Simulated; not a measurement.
Timings for AlSi2H7O3: PBE and PBE0

AlSi2H7O3 has 13 atoms, and is taken here as neutral and with spin multiplicity 1. A geometry optimisation at the PBE0/def2-SVP level (131 basis functions) finished in 43 s, on one NVIDIA H100 GPU and 1 thread of an AMD EPYC 7R13 (Zen 3). Every run below took under a minute.

Neighbour distances at the start include: Al–Si 2.84 to 2.86 Å, Si–O 1.72 to 1.74 Å, Al–O 1.81 to 1.84 Å, Si–H 1.44 to 1.50 Å. Geometry optimisations, computed with an electronic-structure code. Settings: def2-SVP (131 functions).

Method  Energy (hartree)  Dipole (D)  Wall time  Hardware
PBE-D4  −1050.40719       1.18        24 s       8 threads, Arm Neoverse V1
PBE0    −1050.48864       1.29        43 s       1 × NVIDIA H100 + 1 thread, AMD EPYC 7R13 (Zen 3)

No ratio is drawn from the two times, since the runs differ in hardware and settings.

The PBE0 run was launched with:
    dft run in.yaml --threads 1 --pin off --events-out ev --progress --plain --max-ram 24576MiB --backend cuda --devices 0, --max-vram 18GiB

Times are wall-clock times, each measured once on a host shared with other jobs, which makes it rough. Other jobs may have used the GPU too. The program was a development build of December 2026, and later builds may differ in speed. Unless noted, its times include a search for a lower state from other starts. The results hold for the settings shown, and need not be converged.
